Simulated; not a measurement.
# What HF and r²SCAN cost for C3H5F2In

C3H5F2In has 11 atoms, and is taken here as neutral and with spin multiplicity 1. A run at the r²SCAN-D4/def2-SVP level (121 basis functions) needed 2.2 s, on 2 threads of an Arm Neoverse V2. Every run below took under ten seconds.

Neighbour distances: In–F 2.08 Å, C–F 1.39 Å, C–C 1.49 to 1.50 Å, C–H 1.08 Å. No bond of normal length joins C3H5F and InF, which come within 2.56 Å. Single points, run with an electronic-structure code. Each one ran with 2 threads of an Arm Neoverse V2.
- r²SCAN-D4 (def2-SVP, 121 functions; no search from other starts; core potential): 2.2 s; energy −506.83507 hartree, HOMO–LUMO gap 4.48 eV
- HF (STO-3G, 57 functions): 0.44 s; energy −5993.98701 hartree

No ratio is drawn from the two times, since the runs differ in settings.

The r²SCAN-D4/def2-SVP run was launched with `dft run input.yaml --threads 2 --pin off --max-ram 5220MiB --events-out events.jsonl --progress --plain --runs-dir runs`.

Each time is the wall time of a single run on a shared host, where other jobs can slow it. The program was a development build of December 2026, and later builds may differ in speed. Unless noted, its times include a search for a lower state from other starts. Results belong to these settings; their convergence is not shown here.
